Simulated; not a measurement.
# The cost of calculations on I2

The system is a periodic cell of composition I2. A relaxation of the atoms at the r²SCAN level (2 atoms, 1×1×1 k mesh) finished in 4.7 min, on 1 thread of an Intel Xeon Platinum 8259CL (Cascade Lake).

Starting cell: 2 atoms, edges of 12.000, 12.300 and 12.600 Å, angles of 90°. Relaxations of the atoms, computed with an electronic-structure code. Settings: a 1×1×1 k mesh; no spin polarisation.

| Method | Basis | Gap (eV) | Wall time | Hardware |
| --- | --- | --- | --- | --- |
| revPBE | PAW (another set), 420 eV | 1.80 | 10 s | 2 threads, Intel Xeon Platinum 8488C (Sapphire Rapids) |
| r²SCAN | PAW (another set), 500 eV | 2.16 | 4.7 min | 1 thread, Intel Xeon Platinum 8259CL (Cascade Lake) |

No ratio is drawn from the two times, since the runs differ in hardware and settings.

The r²SCAN run was launched with `dft run input.yaml --threads 1 --pin off --max-ram 3584MiB --backend cpu --events-out ev --progress --plain --runs-dir out`.

Times are wall-clock times, each measured once on a host shared with other jobs, which makes it rough. The times of the program are those of a development build of December 2026. Gaps lie between the cell's highest filled and lowest empty level on the k mesh. Results belong to these settings; their convergence is not shown here.
